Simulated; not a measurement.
Timings for SiNH3SIF: BLYP, CCSD(T) and more

SiNH3SIF (SMILES N[Si](F)(S)I) has 8 atoms, and is taken here as neutral and with spin multiplicity 1. A run at the CCSD(T)/def2-TZVPP level (238 basis functions) took 4.1 min, on 4 threads of an Arm Neoverse V1.

Neighbour distances include: Si–I 2.45 Å, Si–S 2.11 Å, Si–F 1.59 Å, Si–N 1.69 Å. Single points, computed with an electronic-structure code. Settings: core potential. Hardware for each run: 4 threads of an Arm Neoverse V1.

Method      Basis                       Energy (hartree)  Correlation energy (hartree)  HOMO–LUMO gap (eV)  Dipole (D)  Wall time  Notes
BLYP-D4     def2-TZVPP (238 functions)  −1142.00154       –                             4.87                –           2.4 s
revPBE-D4   def2-TZVPP (238 functions)  −1141.94517       –                             4.98                –           2.4 s
B97M-V      def2-TZVPP (238 functions)  −1141.83723       –                             5.56                –           9.0 s
r²SCAN-D4   def2-TZVPP (238 functions)  −1142.07084       –                             5.51                1.91        6.0 s      also forces
HSE06-D4    def2-TZVPP (238 functions)  −1141.65373       –                             6.24                –           4.3 s
PBE0-D4     def2-TZVPP (238 functions)  −1141.67624       –                             7.01                –           3.8 s
r²SCAN0-D4  def2-TZVPP (238 functions)  −1142.01791       –                             7.35                –           6.5 s
B2PLYP      def2-TZVPP (238 functions)  −1141.56494       –                             –                   –           7.0 s      16 frozen orbitals
MP2         def2-QZVPP (426 functions)  −1140.56096       −1.48887                      –                   –           20 s       16 frozen orbitals
RPA@PBE     def2-TZVPP (238 functions)  −1140.78699       −1.80712                      –                   –           7.0 s      16 frozen orbitals
CCSD(T)     def2-TZVPP (238 functions)  −1140.33110       −1.28838                      –                   –           4.1 min    16 frozen orbitals

At the same numerical settings on the same kind of machine, B2PLYP/def2-TZVPP took about 2.9 times as long as BLYP-D4/def2-TZVPP, RPA@PBE/def2-TZVPP about 2.9 times and CCSD(T)/def2-TZVPP about 100 times. No ratio to BLYP-D4/def2-TZVPP is drawn for r²SCAN-D4/def2-TZVPP or MP2/def2-QZVPP, since the runs differ in settings.

The CCSD(T)/def2-TZVPP run was launched with:
    dft run in.yaml --threads 4 --pin off --events-out ev --progress --plain --max-ram 10444MiB

Each time is the wall time of a single run on a shared host, where other jobs can slow it. The times of the program are those of a development build of December 2026. Unless noted, its times include a search for a lower state from other starts. Results belong to these settings; their convergence is not shown here.
